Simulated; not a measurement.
# CF4Si at 2 levels of theory: results, times and hardware

CF4Si (SMILES F[Si]C(F)(F)F) has 6 atoms, and is taken here as neutral and with spin multiplicity 1. A run at the r²SCAN-D4/def2-SVP level (88 basis functions) took 4.2 s, on 1 thread of an AMD EPYC (Zen 3).

Neighbour distances: Si–F 1.62 Å, Si–C 2.00 Å, C–F 1.35 Å. Single points, computed with an electronic-structure code. Each run used 1 thread of an AMD EPYC (Zen 3).

| Method | Basis | Energy (hartree) | HOMO–LUMO gap (eV) | Wall time | Notes |
| --- | --- | --- | --- | --- | --- |
| r²SCAN-D4 | def2-SVP (88 functions) | −726.32595 | 2.72 | 4.2 s | no search from other starts |
| HF | STO-3G (34 functions) | −715.14534 | – | 0.60 s |  |

No ratio is drawn from the two times, since the runs differ in settings.

The r²SCAN-D4/def2-SVP run was launched with `dft run input.yaml --threads 1 --pin off --max-ram 2610MiB --events-out events.jsonl --progress --plain --runs-dir runs`.

Times are wall-clock times, each measured once on a shared host, where other jobs can slow it. The program was a development build of December 2026, and later builds may differ in speed. Unless noted, its times include a search for a lower state from other starts. The results hold for the settings shown, and need not be converged.
